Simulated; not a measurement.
# Timings for C4H6GaNO: r²SCAN and PBE0

C4H6GaNO has 13 atoms, and is taken here as neutral and with spin multiplicity 3, which need not be its ground state. A run at the PBE0/def2-SVPD level (209 basis functions) needed 27 s, on 2 threads of an Intel Xeon Platinum 8488C (Sapphire Rapids).

Neighbour distances include: Ga–O 1.97 Å, Ga–N 2.24 Å, Ga–C 1.96 Å, C–O 1.28 Å. Single point, computed with an electronic-structure code. Settings: def2-SVPD (209 functions); unrestricted. PBE0 took 27 s on 2 threads of an Intel Xeon Platinum 8488C (Sapphire Rapids). Result: energy −2209.71578 hartree.

Another geometry was used too. Neighbour distances include: Ga–O 1.96 Å, Ga–N 2.11 Å, Ga–C 2.02 Å, C–O 1.28 Å. Single point, computed with an electronic-structure code. Settings: def2-SVP (146 functions); unrestricted; no search from other starts. r²SCAN-D4 took 8.4 s on 2 threads of an Intel Xeon Platinum 8488C (Sapphire Rapids). Result: energy −2210.11752 hartree.

The PBE0/def2-SVPD run was launched with `dft run input.yaml --threads 2 --pin off --max-ram 5220MiB --events-out events.jsonl --progress --plain --runs-dir runs`.

Each time is the wall time of a single run on a shared host, where other jobs can slow it. The program was a development build of December 2026, and later builds may differ in speed. Unless noted, its times include a search for a lower state from other starts. The results hold for the settings shown, and need not be converged.
